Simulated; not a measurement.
Ba8Hf7MoO24: results and run times by method

The system is a supercell of composition Ba8Hf7MoO24 with a charge of +2 per cell. A run at the HSE06 level (40 atoms, 1×1×1 shifted k mesh) took 10 s, on one NVIDIA GB200 GPU and 8 threads of an Arm Neoverse V2.

Cell: 40 atoms, edges of 8.315 Å, angles of 90°, 14.37 Å³ per atom. Single points with forces, populations and analysis of states, run with an electronic-structure code. Settings: a 1×1×1 shifted k mesh; no spin polarisation; symmetry off. Each run used one NVIDIA GB200 GPU and 8 threads of an Arm Neoverse V2.

Method  Basis        Gap (eV)  Largest force (eV/Å)  Wall time
r²SCAN  PAW, 500 eV  2.37      0.083                 3.4 s
HSE06   PAW, 420 eV  3.33      0.609                 10 s

No ratio is drawn from the two times, since the runs differ in settings.

The HSE06 run was launched with:
    dft run in.yaml --threads 8 --pin off --max-ram 118750MiB --runs-dir r --events-out ev --progress --plain --backend cuda --devices 0, --max-vram 170GiB

Each time is the wall time of a single run on a shared host, where other jobs can slow it. Other jobs may have used the GPU too. The program was a development build of December 2026, and later builds may differ in speed. Gaps lie between the cell's highest filled and lowest empty level on the k mesh. The 1×1×1 mesh is coarse, and a denser one would cost more. The results hold for the settings shown, and need not be converged.
